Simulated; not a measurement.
# MgY32N32 at 2 levels of theory: results, times and hardware

The system is a supercell of composition MgY32N32 with a charge of +1 per cell. A run at the HSE06 level (65 atoms, 1×1×1 shifted k mesh) finished in 29 s, on one NVIDIA GB200 GPU and 8 threads of an Arm Neoverse V2.

Cell: 65 atoms, edges of 9.713 Å, angles of 90°, 14.10 Å³ per atom. Single point with forces, populations and analysis of states, computed with an electronic-structure code. Settings: plane waves to 420 eV with PAW; a 1×1×1 shifted k mesh; spin-polarised; symmetry off. HSE06 took 29 s on one NVIDIA GB200 GPU and 8 threads of an Arm Neoverse V2. Result: gap 0.34 eV, largest force 0.185 eV/Å, net moment 1.00 μB.

At one k point in this cell, the results of HSE06 may be off.

Starting cell: 65 atoms, edges of 9.713 Å, angles of 90°, 14.10 Å³ per atom. Its atoms' positions may differ from those above. Relaxation of the atoms, run with an electronic-structure code. Further output: populations. Settings: plane waves to 420 eV with PAW; a 1×1×1 shifted k mesh; spin-polarised; symmetry off. PBEsol took 8.6 s on one NVIDIA GB200 GPU and 8 threads of an Arm Neoverse V2. Result: gap 0.06 eV, net moment 0.92 μB.

The HSE06 run was launched with `dft run in.yaml --threads 8 --pin off --max-ram 118750MiB --runs-dir r --events-out ev --progress --plain --backend cuda --devices 0, --max-vram 170GiB`.

Each time is the wall time of a single run on a host shared with other jobs, which makes it rough. Other jobs may have used the GPU too. The times of the program are those of a development build of December 2026. With spin, its times can include a search for a lower state. Gaps lie between the cell's highest filled and lowest empty level on the k mesh. Some runs may not have reached the lowest state. Results belong to these settings; their convergence is not shown here.
